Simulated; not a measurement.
How long does CCSD(T) take for C6H9N?

C6H9N (SMILES C#CC1CCC1N) has 16 atoms, and is taken here as neutral and with spin multiplicity 1. A run at the CCSD(T)/def2-SVP level (143 basis functions) needed 65 s, on 2 threads of an Arm Neoverse V1. Every run below took under five minutes.

Neighbour distances: C–N 1.43 Å, C–C 1.21 to 1.60 Å, N–H 1.02 Å, C–H 1.07 to 1.10 Å. Single points, computed with an electronic-structure code. Hardware for each run: 2 threads of an Arm Neoverse V1.

Method   Basis                       Energy (hartree)  Correlation energy (hartree)  Wall time  Notes
MP2      def2-TZVPP (343 functions)  −288.09653        −1.19210                      21 s       7 frozen orbitals
CCSD(T)  def2-SVP (143 functions)    −287.66274        −1.07644                      65 s       7 frozen orbitals

No cost ratio is given, since the runs differ in settings.

Another geometry was used too. Neighbour distances: C–N 1.44 Å, C–C 1.20 to 1.55 Å, N–H 1.01 Å, C–H 1.05 to 1.09 Å. Single point, computed with an electronic-structure code. Settings: def2-SVP (143 functions); no search from other starts. r²SCAN-D4 took 4.2 s on 2 threads of an Arm Neoverse V1. Result: energy −288.31324 hartree, HOMO–LUMO gap 5.71 eV.

The CCSD(T)/def2-SVP run was launched with:
    dft run input.yaml --threads 2 --pin off --max-ram 5220MiB --events-out events.jsonl --progress --plain --runs-dir runs

Times are wall-clock times, each measured once on a host shared with other jobs, which makes it rough. The program was a development build of December 2026, and later builds may differ in speed. Unless noted, its times include a search for a lower state from other starts. Results belong to these settings; their convergence is not shown here.
